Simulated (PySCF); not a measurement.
C7H6O3 at 2 levels of theory: results, times and hardware

C7H6O3 (SMILES O=COc1ccc(O)cc1) has 16 atoms, and is taken here as neutral and with spin multiplicity 1. An NMR calculation at the PBE0/pcSseg-1 level (200 basis functions) finished in 40 s in PySCF, on 1 thread of an Arm Neoverse V1. Every run below took under a minute.

Neighbour distances: C–O 1.20 to 1.40 Å, C–C 1.38 to 1.39 Å, O–H 0.97 Å, C–H 1.08 to 1.11 Å. NMR calculations with field gradients, run with PySCF 2.14.0 (with in-house routines). Settings: density fitting. Each one ran with 1 thread of an Arm Neoverse V1.

Method   Basis                     Mean C shielding (ppm)  Mean H shielding (ppm)  HOMO–LUMO gap (eV)  Wall time  Notes
PBE0     pcSseg-1 (200 functions)  48.8                    24.62                   6.07                40 s       also fields on a grid
ωB97X-D  MINI (56 functions)       114.2                   22.81                   9.43                15 s

No ratio is drawn from the two times, since the runs differ in settings.

Each time is the wall time of a single run on a host shared with other jobs, which makes it rough. The results hold for the settings shown, and need not be converged.
